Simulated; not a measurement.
# C2H5F3GeSi at 3 levels of theory: results, times and hardware

C2H5F3GeSi (SMILES F[CH]1[GeH2][SiH](F)C1F) has 12 atoms, and is taken here as neutral and with spin multiplicity 1. A run at the CCSD(T)/def2-SVP level (145 basis functions) took 29 s, on 4 threads of an Arm Neoverse V2. Every run below took under a minute.

Neighbour distances include: Ge–Si 2.38 Å, Ge–C 2.02 Å, Si–F 1.63 Å, Si–C 1.93 Å. Single points, run with an electronic-structure code. Hardware for each run: 4 threads of an Arm Neoverse V2.
- MP2 (def2-TZVPP, 315 functions; 19 frozen orbitals): 6.6 s; energy −2742.89383 hartree, correlation energy −1.44581 hartree
- CCSD(T) (def2-SVP, 145 functions; 19 frozen orbitals): 29 s; energy −2741.81992 hartree, correlation energy −1.21124 hartree

No ratio is drawn from the two times, since the runs differ in settings.

Another geometry was used too. Neighbour distances include: Ge–Si 2.36 Å, Ge–C 2.02 Å, Si–F 1.61 Å, Si–C 1.94 Å. Single point, run with an electronic-structure code. Settings: def2-SVP (145 functions); no search from other starts. r²SCAN-D4 took 1.8 s on 4 threads of an Arm Neoverse V2. Result: energy −2744.40662 hartree.

The CCSD(T)/def2-SVP run was launched with `dft run input.yaml --threads 4 --pin off --max-ram 7830MiB --events-out events.jsonl --progress --plain --runs-dir runs`.

Times are wall-clock times, each measured once on a shared host, where other jobs can slow it. The times of the program are those of a development build of December 2026. Unless noted, its times include a search for a lower state from other starts. The results hold for the settings shown, and need not be converged.
